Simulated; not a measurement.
# How long does CCSD(T) take for B3P3?

B3P3 has 6 atoms, and is taken here with a charge of +1 and with spin multiplicity 2. A run at the CCSD(T)/def2-TZVPP level (219 basis functions) finished in 15 min, on 4 threads of an Arm Neoverse V2, building on an earlier run.

Neighbour distances: P–P 2.33 Å, B–P 1.86 to 2.18 Å, B–B 1.57 to 1.79 Å. Single points, computed with an electronic-structure code. Settings: unrestricted; no search from other starts. Each run used 4 threads of an Arm Neoverse V2.

| Method | Basis | Energy (hartree) | Correlation energy (hartree) | Wall time | Notes |
| --- | --- | --- | --- | --- | --- |
| PBE-D4 | def2-TZVP (204 functions) | −1097.75016 | – | 3.7 s | started from an earlier run; also forces |
| r²SCAN-D4 | def2-TZVP (204 functions) | −1098.19453 | – | 8.5 s | started from an earlier run |
| HF | STO-3G (42 functions) | −1083.55550 | – | 0.20 s |  |
| B3LYP-D4 | def2-TZVP (204 functions) | −1098.35903 | – | 5.5 s | started from an earlier run |
| PBE0-D4 | def2-TZVP (204 functions) | −1097.83403 | – | 5.5 s | started from an earlier run |
| ωB97X-V | def2-TZVP (204 functions) | −1098.11090 | – | 13 s | started from an earlier run |
| MP2 | def2-TZVP (204 functions) | −1096.63716 | −0.69647 | 3.6 s | 18 frozen orbitals; started from an earlier run |
| CCSD(T) | def2-TZVPP (219 functions) | −1096.71570 | −0.77484 | 15 min | 18 frozen orbitals; started from an earlier run |

No ratio to PBE-D4/def2-TZVP is drawn for the higher levels, since the runs differ in settings. ⟨S²⟩ of the unrestricted determinant reaches 0.95, against 0.75 for a pure spin state.

The CCSD(T)/def2-TZVPP run was launched with `dft run in.yaml --threads 4 --pin off --events-out ev --progress --plain --max-ram 4787MiB`.

Each time is the wall time of a single run on a shared host, where other jobs can slow it. The program was a development build of December 2026, and later builds may differ in speed. The results hold for the settings shown, and need not be converged.
